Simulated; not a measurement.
# What r²SCAN and CCSD(T) cost for CHAlGaSi

CHAlGaSi (SMILES [Si]1[CH]2[Ga][Al]12) has 5 atoms, and is taken here as neutral and with spin multiplicity 2. A run at the CCSD(T)/def2-SVP level (87 basis functions) took 15 s, on 2 threads of an Arm Neoverse V1.

Neighbour distances include: Ga–Al 2.58 Å, Ga–C 2.16 Å, Al–Si 2.46 Å, Si–C 1.80 Å. Single points, run with an electronic-structure code. Settings: unrestricted. Each one ran with 2 threads of an Arm Neoverse V1.
- MP2 (def2-TZVPP, 177 functions; 20 frozen orbitals): 27 s; energy −2493.01203 hartree, correlation energy −0.52406 hartree
- CCSD(T) (def2-SVP, 87 functions; 20 frozen orbitals): 15 s; energy −2492.51718 hartree, correlation energy −0.50852 hartree

No ratio is drawn from the two times, since the runs differ in settings. ⟨S²⟩ of the unrestricted determinant reaches 0.97, against 0.75 for a pure spin state.

Another geometry was used too. Neighbour distances include: Ga–Al 2.71 Å, Ga–C 2.17 Å, Al–Si 2.43 Å, Si–C 1.85 Å. Single point, computed with an electronic-structure code. Settings: def2-SVP (87 functions); unrestricted; no search from other starts. r²SCAN-D4 took 4.8 s on 2 threads of an Arm Neoverse V1. Result: energy −2494.86863 hartree.

The CCSD(T)/def2-SVP run was launched with `dft run input.yaml --threads 2 --pin off --max-ram 4350MiB --events-out events.jsonl --progress --plain --runs-dir runs`.

Times are wall-clock times, each measured once on a host shared with other jobs, which makes it rough. The program was a development build of December 2026, and later builds may differ in speed. Unless noted, its times include a search for a lower state from other starts. Results belong to these settings; their convergence is not shown here.
